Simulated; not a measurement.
# CrF at 13 levels of theory: results, times and hardware

CrF has 2 atoms, and is taken here as neutral and with spin multiplicity 6, which need not be its ground state. A run at the CCSDT(Q)/def2-TZVPP level (95 basis functions) needed 36 s, on one NVIDIA H100 GPU and 2 threads of an AMD EPYC 7R13 (Zen 3). Every run below took under five minutes.

Neighbour distances: Cr–F 1.76 Å. Single points, run with an electronic-structure code. Settings: def2-TZVPP (95 functions); unrestricted.

| Method | Energy (hartree) | Correlation energy (hartree) | Wall time | Hardware | Notes |
| --- | --- | --- | --- | --- | --- |
| PBE | −1144.05672 | – | 8.5 s | 1 × NVIDIA H100 + 2 threads, AMD EPYC 7R13 (Zen 3) |  |
| r²SCAN | −1144.32239 | – | 6.0 s | 1 × NVIDIA H100 + 2 threads, AMD EPYC 7R13 (Zen 3) |  |
| HF | −1142.86652 | – | 5.5 s | 1 thread, AMD EPYC 7R13 (Zen 3) |  |
| B3LYP | −1144.40085 | – | 9.0 s | 1 × NVIDIA H100 + 2 threads, AMD EPYC 7R13 (Zen 3) |  |
| PBE0 | −1144.07457 | – | 7.0 s | 1 × NVIDIA H100 + 2 threads, AMD EPYC 7R13 (Zen 3) |  |
| ωB97M-V | −1144.28221 | – | 7.5 s | 1 × NVIDIA H100 + 2 threads, AMD EPYC 7R13 (Zen 3) |  |
| B2PLYP | −1144.05277 | – | 4.3 s | 1 × NVIDIA H100 + 2 threads, AMD EPYC 7R13 (Zen 3) | 10 frozen orbitals |
| RPA@PBE | −1143.40842 | −0.61095 | 6.5 s | 1 × NVIDIA H100 + 2 threads, AMD EPYC 7R13 (Zen 3) | 10 frozen orbitals |
| CCSD(T) | −1143.23371 | −0.36718 | 15 s | 1 × NVIDIA H100 + 2 threads, AMD EPYC 7R13 (Zen 3) | 10 frozen orbitals |
| CCSDT(Q) | −1143.23507 | −0.36854 | 36 s | 1 × NVIDIA H100 + 2 threads, AMD EPYC 7R13 (Zen 3) | 10 frozen orbitals |

No ratio to PBE is drawn for the higher levels, because of searches for a lower state. CCSDT(Q) lies 1.36 millihartree below CCSD(T). The T1 diagnostic reaches 0.071, so coupled cluster is less dependable here than usual.

Neighbour distances at the start: Cr–F 1.78 Å. Geometry optimisations, run with an electronic-structure code. Settings: def2-TZVPP (95 functions); unrestricted. Hardware for each run: 2 threads of an Intel Xeon at 2.5 GHz (Skylake/Cascade Lake).

| Method | Energy (hartree) | Dipole (D) | Wall time | Notes |
| --- | --- | --- | --- | --- |
| PBE-D4 | −1144.05776 | 3.67 | 35 s |  |
| r²SCAN-D4 | −1144.32264 | 3.77 | 24 s |  |
| B3LYP-D4 | −1144.40261 | 4.18 | 23 s |  |
| B2PLYP | −1144.14908 | – | 68 s | 6 frozen orbitals |

No ratio to PBE-D4 is drawn for r²SCAN-D4, B3LYP-D4 or B2PLYP, because of possibly different numbers of steps.

The CCSDT(Q) run was launched with `dft run in.yaml --threads 2 --pin off --events-out ev --progress --plain --max-ram 24576MiB --backend cuda --devices 0, --max-vram 18GiB`.

Each time is the wall time of a single run on a host shared with other jobs, which makes it rough. Other jobs may have used the GPU too. The program was a development build of December 2026, and later builds may differ in speed. Unless noted, its times include a search for a lower state from other starts. Results belong to these settings; their convergence is not shown here.
